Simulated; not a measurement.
# The cost of calculations on InAlNH2F

InAlNH2F (SMILES [NH2][Al]([F])[In]) has 6 atoms, and is taken here as neutral and with spin multiplicity 1. A run at the CCSD(T)/def2-TZVP level (161 basis functions) needed 39 s, on 2 threads of an Intel Xeon Platinum 8259CL (Cascade Lake). Every run below took under a minute.

Neighbour distances: In–Al 2.79 Å, Al–F 1.82 Å, Al–N 1.80 Å, N–H 1.01 to 1.02 Å. Single points, computed with an electronic-structure code. Each one ran with 2 threads of an Intel Xeon Platinum 8259CL (Cascade Lake).
- r²SCAN-D4 (def2-SVP, 82 functions; no search from other starts; core potential): 1.4 s; energy −588.24101 hartree, HOMO–LUMO gap 2.02 eV
- HF (STO-3G, 48 functions): 0.54 s; energy −6074.80413 hartree

No cost ratio is given, since the runs differ in settings.

Another geometry was used too. Neighbour distances: In–Al 2.80 Å, Al–F 1.76 Å, Al–N 1.78 Å, N–H 1.01 to 1.02 Å. Single point, run with an electronic-structure code. Settings: def2-TZVP (161 functions); core potential. CCSD(T) (11 frozen orbitals) took 39 s on 2 threads of an Intel Xeon Platinum 8259CL (Cascade Lake). Result: energy −587.20844 hartree, correlation energy −0.83778 hartree.

The CCSD(T)/def2-TZVP run was launched with `dft run input.yaml --threads 2 --pin off --max-ram 4350MiB --events-out events.jsonl --progress --plain --runs-dir runs`.

Each time is the wall time of a single run on a host shared with other jobs, which makes it rough. The program was a development build of December 2026, and later builds may differ in speed. Unless noted, its times include a search for a lower state from other starts. The results hold for the settings shown, and need not be converged.
